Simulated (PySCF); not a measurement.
# Timings for C4H2NS: OPBE, PBE0 and more

C4H2NS (SMILES C#CC([S-])C#N) has 8 atoms, and is taken here with a charge of −1 and with spin multiplicity 1. An NMR calculation at the PBE0/pcSseg-1 level (119 basis functions) took 8.5 s in PySCF, on 1 thread of an Arm Neoverse V1.

Neighbour distances: C–S 1.85 Å, C–N 1.15 Å, C–C 1.20 to 1.44 Å, C–H 1.05 to 1.10 Å. NMR calculations with field gradients, run with PySCF 2.14.0 (with in-house routines). Settings: pcSseg-1 (119 functions); density fitting. Each run used 1 thread of an Arm Neoverse V1.

| Method | Mean C shielding (ppm) | Mean H shielding (ppm) | HOMO–LUMO gap (eV) | Wall time | Notes |
| --- | --- | --- | --- | --- | --- |
| OPBE | 112.5 | 28.42 | 3.04 | 16 s | also a triplet excitation and fields on a grid |
| PBE0 | 109.2 | 28.81 | 5.04 | 8.5 s |  |
| X3LYP | 105.0 | 28.90 | 4.70 | 9.1 s | also a triplet excitation |

No ratio to OPBE is drawn for PBE0 or X3LYP, since the runs differ in settings.

Each time is the wall time of a single run on a shared host, where other jobs can slow it. Results belong to these settings; their convergence is not shown here.
